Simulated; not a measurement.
C4H7NSSi2: results and run times by method

C4H7NSSi2 (SMILES CC#C[SiH2]S[SiH2]C#N) has 15 atoms, and is taken here as neutral and with spin multiplicity 1. A run at the CCSD(T)/def2-SVP level (159 basis functions) needed 43 s, on 4 threads of an Arm Neoverse V1. Every run below took under a minute.

Neighbour distances include: Si–S 2.13 to 2.18 Å, Si–C 1.81 to 1.87 Å, C–N 1.17 Å, C–C 1.23 to 1.45 Å. Single points, run with an electronic-structure code. Each run used 4 threads of an Arm Neoverse V1.

Method   Basis                       Energy (hartree)  Correlation energy (hartree)  Wall time  Notes
MP2      def2-TZVPP (379 functions)  −1186.75093       −1.22529                      17 s       20 frozen orbitals
CCSD(T)  def2-SVP (159 functions)    −1186.03992       −1.09858                      43 s       20 frozen orbitals

No cost ratio is given, since the runs differ in settings.

Another geometry was used too. Neighbour distances include: Si–S 2.13 to 2.18 Å, Si–C 1.84 to 1.87 Å, C–N 1.15 Å, C–C 1.21 to 1.44 Å. Single point, run with an electronic-structure code. Settings: def2-SVP (159 functions); no search from other starts. r²SCAN-D4 took 2.4 s on 4 threads of an Arm Neoverse V1. Result: energy −1187.88790 hartree.

The CCSD(T)/def2-SVP run was launched with:
    dft run input.yaml --threads 4 --pin off --max-ram 7830MiB --events-out events.jsonl --progress --plain --runs-dir runs

Times are wall-clock times, each measured once on a shared host, where other jobs can slow it. The times of the program are those of a development build of December 2026. Unless noted, its times include a search for a lower state from other starts. Results belong to these settings; their convergence is not shown here.
